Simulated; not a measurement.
# What PBE and HSE06 cost for YAl15N15

The system is a supercell of composition YAl15N15 with a charge of +3 per cell. A run at the HSE06 level (31 atoms, 1×1×1 shifted k mesh) needed 5.3 s, on 8 threads of an Intel Xeon 6975P-C (Granite Rapids). Every run below took under ten seconds.

Cell: 31 atoms, edges of 6.260, 6.260 and 10.035 Å, angles of 90°, 90° and 120°, 10.98 Å³ per atom. Single points with forces, computed with an electronic-structure code. Settings: no spin polarisation. Each one ran with 8 threads of an Intel Xeon 6975P-C (Granite Rapids).

| Method | Basis | k mesh | Gap (eV) | Largest force (eV/Å) | Wall time |
| --- | --- | --- | --- | --- | --- |
| LDA | PAW (an earlier set), 420 eV | 1×1×1 shifted | 2.26 | 0.373 | 0.70 s |
| PBE | PAW (an earlier set), 420 eV | 2×2×2 shifted | 1.61 | 0.487 | 1.3 s |
| r²SCAN | PAW (an earlier set), 500 eV | 1×1×1 shifted | 2.67 | 0.173 | 1.4 s |
| HSE06 | PAW (an earlier set), 420 eV | 1×1×1 shifted | 3.43 | 0.301 | 5.3 s |

No ratio to PBE is drawn for r²SCAN or HSE06, since the runs differ in settings. From LDA to HSE06 the gap goes from 2.26 to 3.43 eV.

The HSE06 run was launched with `dft run input.yaml --threads 8 --pin off --max-ram 18841MiB --backend cpu --events-out ev --progress --plain --runs-dir out`.

Each time is the wall time of a single run on a host shared with other jobs, which makes it rough. The times of the program are those of a development build of December 2026. Gaps lie between the cell's highest filled and lowest empty level on the k mesh. The 1×1×1 mesh is coarse, and a denser one would cost more. Results belong to these settings; their convergence is not shown here.
